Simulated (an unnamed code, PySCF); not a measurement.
# C5H3FO at 3 levels of theory: results, times and hardware

C5H3FO (SMILES C#CC(F)C=C=O) has 10 atoms, and is taken here as neutral and with spin multiplicity 1.

Neighbour distances: C–F 1.39 Å, C–O 1.16 Å, C–C 1.20 to 1.51 Å, C–H 1.05 to 1.10 Å. Single points, run with the unnamed code. Hardware for each run: 2 threads of an Intel Xeon at 2.7 GHz.
- r²SCAN-D4 (def2-SVP, 113 functions; no search from other starts): 1.8 s; energy −366.80936 hartree
- HF (STO-3G, 38 functions): 0.24 s; energy −360.47178 hartree

No ratio is drawn from the two times, since the runs differ in settings.

Neighbour distances: C–F 1.39 Å, C–O 1.16 Å, C–C 1.20 to 1.51 Å, C–H 1.05 to 1.10 Å. NMR calculation with field gradients, computed with PySCF 2.14.0 (with in-house routines). Settings: pcSseg-1 (134 functions); density fitting; PBE0. Result: mean C shielding 90.7 ppm, mean H shielding 27.69 ppm, HOMO–LUMO gap 5.94 eV.

The r²SCAN-D4/def2-SVP run was launched with `dft run input.yaml --threads 2 --pin off --max-ram 4350MiB --events-out events.jsonl --progress --plain --runs-dir runs`.

Times are wall-clock times, each measured once on a host shared with other jobs, which makes it rough. The unnamed code was a development build of December 2026, and later builds may differ in speed. Unless noted, its times include a search for a lower state from other starts. The results hold for the settings shown, and need not be converged.
